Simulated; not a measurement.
# Timings for C2H2P: HF and r²SCAN

C2H2P (SMILES [C]1=PC1) has 5 atoms, and is taken here as neutral and with spin multiplicity 2. A run at the r²SCAN-D4/def2-SVP level (56 basis functions) needed 2.4 s, on 1 thread of an Arm Neoverse V2. Every run below took under ten seconds.

Neighbour distances: C–P 1.65 to 2.03 Å, C–C 1.42 Å, C–H 1.08 Å. Single points, computed with an electronic-structure code. Settings: unrestricted. Hardware for each run: 1 thread of an Arm Neoverse V2.

| Method | Basis | Energy (hartree) | Wall time | Notes |
| --- | --- | --- | --- | --- |
| r²SCAN-D4 | def2-SVP (56 functions) | −418.37951 | 2.4 s | no search from other starts |
| HF | STO-3G (21 functions) | −412.71624 | 0.28 s |  |

No ratio is drawn from the two times, since the runs differ in settings. ⟨S²⟩ of the unrestricted determinant reaches 1.39, against 0.75 for a pure spin state.

The r²SCAN-D4/def2-SVP run was launched with `dft run input.yaml --threads 1 --pin off --max-ram 2610MiB --events-out events.jsonl --progress --plain --runs-dir runs`.

Times are wall-clock times, each measured once on a host shared with other jobs, which makes it rough. The times of the program are those of a development build of December 2026. Unless noted, its times include a search for a lower state from other starts. The results hold for the settings shown, and need not be converged.
